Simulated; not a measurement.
# How long does HSE06 take for W32S63F?

The system is a supercell of composition W32S63F with a charge of +1 per cell. A run at the HSE06 level (96 atoms, 1×1×1 shifted k mesh) finished in 37 s, on one NVIDIA H100 GPU and 4 threads of an AMD EPYC 7R13 (Zen 3), building on an earlier run. Every run below took under a minute.

Cell: 96 atoms, edges of 12.508, 12.508 and 12.165 Å, angles of 90°, 90° and 120°, 17.17 Å³ per atom. Single points with forces, computed with an electronic-structure code. Settings: no spin polarisation. Each one ran with one NVIDIA H100 GPU and 4 threads of an AMD EPYC 7R13 (Zen 3).
- PBE (plane waves to 420 eV with PAW (an earlier set); 2×2×2 shifted mesh; started from an earlier run; also populations and analysis of states): 14 s; gap 1.02 eV, largest force 0.046 eV/Å
- r²SCAN (plane waves to 500 eV with PAW (an earlier set); 1×1×1 shifted mesh): 5.4 s; gap 1.41 eV, largest force 0.311 eV/Å
- HSE06 (plane waves to 420 eV with PAW (an earlier set); 1×1×1 shifted mesh; started from an earlier run; also populations and analysis of states): 37 s; gap 1.89 eV, largest force 0.517 eV/Å

No ratio to PBE is drawn for r²SCAN or HSE06, since the runs differ in settings.

Times are wall-clock times, each measured once on a shared host, where other jobs can slow it. Other jobs may have used the GPU too. The times of the program are those of a development build of December 2026. Gaps lie between the cell's highest filled and lowest empty level on the k mesh. The results hold for the settings shown, and need not be converged.
